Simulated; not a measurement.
# GaAsH2: results and run times by method

GaAsH2 has 4 atoms, and is taken here as neutral and with spin multiplicity 5, which need not be its ground state. A run at the CCSDTQ/cc-pVDZ level (64 basis functions) needed 42 s, on one NVIDIA H100 GPU and 2 threads of an AMD EPYC 7R13 (Zen 3). Every run below took under a minute.

Neighbour distances: Ga–As 2.47 Å, As–H 1.53 Å, Ga–H 1.61 Å. Single points, run with an electronic-structure code.

| Method | Basis | Energy (hartree) | Correlation energy (hartree) | Dipole (D) | Wall time | Hardware | Notes |
| --- | --- | --- | --- | --- | --- | --- | --- |
| PBE | cc-pVTZ (114 functions) | −4161.18687 | – | – | 7.5 s | 1 × NVIDIA H100 + 2 threads, AMD EPYC 7R13 (Zen 3) | unrestricted |
| revPBE | cc-pVTZ (114 functions) | −4161.50546 | – | – | 8.5 s | 1 × NVIDIA H100 + 2 threads, AMD EPYC 7R13 (Zen 3) | unrestricted |
| r²SCAN | cc-pVTZ (114 functions) | −4161.80171 | – | 2.55 | 7.0 s | 1 × NVIDIA H100 + 2 threads, AMD EPYC 7R13 (Zen 3) | unrestricted; also forces |
| HF | cc-pVTZ (114 functions) | −4158.55382 | – | – | 5.5 s | 1 thread, AMD EPYC 7R13 (Zen 3) | unrestricted |
| B3LYP | cc-pVTZ (114 functions) | −4161.91046 | – | – | 8.0 s | 1 × NVIDIA H100 + 2 threads, AMD EPYC 7R13 (Zen 3) | unrestricted |
| PBE0 | cc-pVTZ (114 functions) | −4161.29432 | – | 2.58 | 5.5 s | 1 × NVIDIA H100 + 2 threads, AMD EPYC 7R13 (Zen 3) | unrestricted; also forces |
| ωB97M-V | cc-pVTZ (114 functions) | −4161.57708 | – | 2.74 | 10 s | 1 × NVIDIA H100 + 2 threads, AMD EPYC 7R13 (Zen 3) | unrestricted; also forces |
| B2PLYP | cc-pVTZ (114 functions) | −4160.98399 | – | – | 9.0 s | 1 × NVIDIA H100 + 2 threads, AMD EPYC 7R13 (Zen 3) | 28 frozen orbitals; unrestricted |
| RPA@PBE | cc-pVTZ (114 functions) | −4158.84942 | −0.34304 | – | 14 s | 1 × NVIDIA H100 + 2 threads, AMD EPYC 7R13 (Zen 3) | 28 frozen orbitals; unrestricted |
| CCSD(T) | cc-pVTZ (114 functions) | −4158.74474 | −0.19092 | – | 8.0 s | 1 × NVIDIA H100 + 2 threads, AMD EPYC 7R13 (Zen 3) | 28 frozen orbitals; unrestricted; also forces |
| CCSDT(Q) | cc-pVTZ (114 functions) | −4158.74655 | −0.19273 | – | 25 s | 1 × NVIDIA H100 + 2 threads, AMD EPYC 7R13 (Zen 3) | 28 frozen orbitals; unrestricted |
| CCSDTQ | cc-pVDZ (64 functions) | −4158.56608 | −0.16524 | – | 42 s | 1 × NVIDIA H100 + 2 threads, AMD EPYC 7R13 (Zen 3) | 28 frozen orbitals; restricted open-shell |

No ratio to PBE/cc-pVTZ is drawn for the higher levels, because of different settings or searches for a lower state. CCSDT(Q)/cc-pVTZ lies 1.81 millihartree below CCSD(T)/cc-pVTZ.

The CCSDTQ/cc-pVDZ run was launched with `dft run in.yaml --threads 2 --pin off --events-out ev --progress --plain --max-ram 24576MiB --backend cuda --devices 0, --max-vram 18GiB`.

Times are wall-clock times, each measured once on a shared host, where other jobs can slow it. Other jobs may have used the GPU too. The program was a development build of December 2026, and later builds may differ in speed. Unless noted, its times include a search for a lower state from other starts. Results belong to these settings; their convergence is not shown here.
